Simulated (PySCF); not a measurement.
# C3H18F2N4OS: results and run times by method

C3H18F2N4OS (SMILES CSCOC(F)F.N.N.N.N) has 29 atoms, and is taken here as neutral and with spin multiplicity 1. An NMR calculation at the PBE0/pcSseg-1 level (284 basis functions) took 67 s in PySCF, on 1 thread of an AMD EPYC 9R45 (Zen 5).

Neighbour distances include: C–S 1.82 Å, C–F 1.34 to 1.37 Å, C–O 1.35 to 1.42 Å, N–H 1.01 to 1.03 Å. No bond of normal length joins its 5 pieces, which come within 1.90 Å. NMR calculations with field gradients, run with PySCF 2.14.0 (with in-house routines). Settings: density fitting. Each run used 1 thread of an AMD EPYC 9R45 (Zen 5).
- PBE0 (pcSseg-1, 284 functions): 67 s; mean C shielding 112.3 ppm, mean H shielding 28.89 ppm, HOMO–LUMO gap 7.51 eV
- WP04 (def2-SVP, 248 functions): 54 s; mean C shielding 114.7 ppm, mean H shielding 29.44 ppm, HOMO–LUMO gap 7.03 eV

No cost ratio is given, since the runs differ in settings.

Times are wall-clock times, each measured once on a shared host, where other jobs can slow it. The results hold for the settings shown, and need not be converged.
